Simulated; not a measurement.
How long does PBE0 take for C12H16Nb?

C12H16Nb has 29 atoms, and is taken here with a charge of +1 and with spin multiplicity 1. A run at the PBE0-D4/def2-TZVP level (508 basis functions) finished in 3.5 s, on one NVIDIA H100 GPU and 2 threads of an AMD EPYC 7R13 (Zen 3). Every run below took under ten seconds.

Neighbour distances: Nb–C 2.36 to 2.43 Å, C–C 1.43 to 1.50 Å, Nb–H 1.77 Å, C–H 1.10 to 1.11 Å. Single points, run with an electronic-structure code. Settings: def2-TZVP (508 functions); no search from other starts; density fitting; core potential. Hardware for each run: one NVIDIA H100 GPU and 2 threads of an AMD EPYC 7R13 (Zen 3).

Method   Energy (hartree)  HOMO–LUMO gap (eV)  Wall time  Notes
PBE-D4   −523.29168        1.81                3.3 s      started from an earlier run
PBE0-D4  −523.31581        3.86                3.5 s
ωB97X-V  −523.70374        8.26                7.5 s      started from an earlier run

No ratio to PBE-D4 is drawn for PBE0-D4 or ωB97X-V, because of different settings or a start from an earlier run.

The PBE0-D4 run was launched with:
    dft run in.yaml --threads 2 --pin off --events-out ev --progress --plain --max-ram 22528MiB --backend cuda --devices 0, --max-vram 18GiB

Times are wall-clock times, each measured once on a host shared with other jobs, which makes it rough. Other jobs may have used the GPU too. The program was a development build of December 2026, and later builds may differ in speed. Results belong to these settings; their convergence is not shown here.
